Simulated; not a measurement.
# What PBE0 and CCSD(T) cost for NaGaSi3H6

NaGaSi3H6 has 11 atoms, and is taken here as neutral and with spin multiplicity 1. A run at the CCSD(T)/def2-SVP level (131 basis functions) needed 75 s, on 2 threads of an AMD EPYC (Zen 3). Every run below took under five minutes.

Neighbour distances include: Ga–Si 2.47 Å, Si–Si 2.35 to 2.38 Å, Na–Si 2.77 to 3.33 Å, Si–H 1.50 to 1.58 Å. Single points, run with an electronic-structure code. Hardware for each run: 2 threads of an AMD EPYC (Zen 3).

| Method | Basis | Energy (hartree) | Correlation energy (hartree) | HOMO–LUMO gap (eV) | Dipole (D) | Wall time | Notes |
| --- | --- | --- | --- | --- | --- | --- | --- |
| PBE0 | def2-SVPD (176 functions) | −2957.93340 | – | 3.09 | 6.50 | 33 s | also forces |
| MP2 | def2-TZVPP (290 functions) | −2956.16826 | −0.77459 | – | – | 54 s | 25 frozen orbitals |
| CCSD(T) | def2-SVP (131 functions) | −2955.37865 | −0.59654 | – | – | 75 s | 25 frozen orbitals |

No ratio to PBE0/def2-SVPD is drawn for MP2/def2-TZVPP or CCSD(T)/def2-SVP, since the runs differ in settings.

The CCSD(T)/def2-SVP run was launched with `dft run input.yaml --threads 2 --pin off --max-ram 4350MiB --events-out events.jsonl --progress --plain --runs-dir runs`.

Each time is the wall time of a single run on a shared host, where other jobs can slow it. The program was a development build of December 2026, and later builds may differ in speed. Unless noted, its times include a search for a lower state from other starts. The results hold for the settings shown, and need not be converged.
